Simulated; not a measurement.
# How long does r²SCAN take for LiSc2Pt?

The system is a crystal of composition LiSc2Pt. A relaxation of cell and atoms at the r²SCAN level (4 atoms, 12×12×12 k mesh) needed 69 s, on 1 thread of an Arm Neoverse V1. Every run below took under five minutes.

Starting cell: 4 atoms, space group Fm-3m, edges of 4.659 Å, angles of 60°, 17.87 Å³ per atom. Relaxations of cell and atoms, computed with an electronic-structure code. Settings: a 12×12×12 k mesh; no spin polarisation. Each run used 1 thread of an Arm Neoverse V1.
- PBE (plane waves to 420 eV with PAW): 38 s; relaxed volume 18.05 Å³/atom, no gap
- r²SCAN (plane waves to 500 eV with PAW): 69 s; relaxed volume 17.83 Å³/atom, no gap

No cost ratio is given, since the runs differ in settings.

The r²SCAN run was launched with `dft run input.yaml --threads 1 --pin off --max-ram 2560MiB --backend cpu --events-out ev --progress --plain --runs-dir out`.

Times are wall-clock times, each measured once on a host shared with other jobs, which makes it rough. The program was a development build of December 2026, and later builds may differ in speed. Results belong to these settings; their convergence is not shown here.
